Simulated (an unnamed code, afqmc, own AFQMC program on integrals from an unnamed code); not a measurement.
# What PBE and CCSD(T) cost for GeSi3NH8O

GeSi3NH8O has 14 atoms, and is taken here as neutral and with spin multiplicity 2. A run at the CCSD(T)/def2-TZVPP level (348 basis functions) needed 33 s in the unnamed code, on one NVIDIA H100 GPU and 1 thread of an AMD EPYC 7R13 (Zen 3).

Neighbour distances include: Ge–O 1.81 Å, Ge–N 1.85 Å, Si–O 1.66 Å, Si–N 1.76 to 1.77 Å. Single points, run with the unnamed code. Settings: unrestricted. Each one ran with one NVIDIA H100 GPU and 1 thread of an AMD EPYC 7R13 (Zen 3).

| Method | Basis | Energy (hartree) | Correlation energy (hartree) | Wall time | Notes |
| --- | --- | --- | --- | --- | --- |
| PBE | def2-TZVP (269 functions) | −3079.49572 | – | 2.6 s |  |
| r²SCAN | def2-TZVP (269 functions) | −3080.26569 | – | 3.5 s |  |
| B3LYP | def2-TZVP (269 functions) | −3080.53807 | – | 2.8 s |  |
| PBE0 | def2-TZVP (269 functions) | −3079.63841 | – | 2.7 s |  |
| ωB97M-V | def2-TZVP (269 functions) | −3080.19027 | – | 5.5 s |  |
| B2PLYP | def2-TZVP (269 functions) | −3079.55020 | – | 3.9 s | 31 frozen orbitals |
| MP2 | def2-QZVPP (653 functions) | −3077.35798 | −0.96353 | 10 s | 31 frozen orbitals |
| CCSD(T) | def2-TZVPP (348 functions) | −3077.31868 | −1.00043 | 33 s | 31 frozen orbitals |

No ratio to PBE/def2-TZVP is drawn for the higher levels, because of different settings or searches for a lower state.

The geometry is the same as above. Single point, run with afqmc (an in-house AFQMC program). Settings: def2-SVP (154 functions); unrestricted; 35 correlated electrons; integrals made beforehand. AFQMC/CISD (phaseless, with the CISD trial state; statistical error 0.68 millihartree) result: energy −3076.38968 hartree.

The CCSD(T)/def2-TZVPP run was launched with `dft run in.yaml --threads 1 --pin off --events-out ev --progress --plain --max-ram 16896MiB --backend cuda --devices 0, --max-vram 18GiB`.

Times are wall-clock times, each measured once on a shared host, where other jobs can slow it. Other jobs may have used the GPU too. The unnamed code was a development build of December 2026, and later builds may differ in speed. Unless noted, its times include a search for a lower state from other starts. Results belong to these settings; their convergence is not shown here.
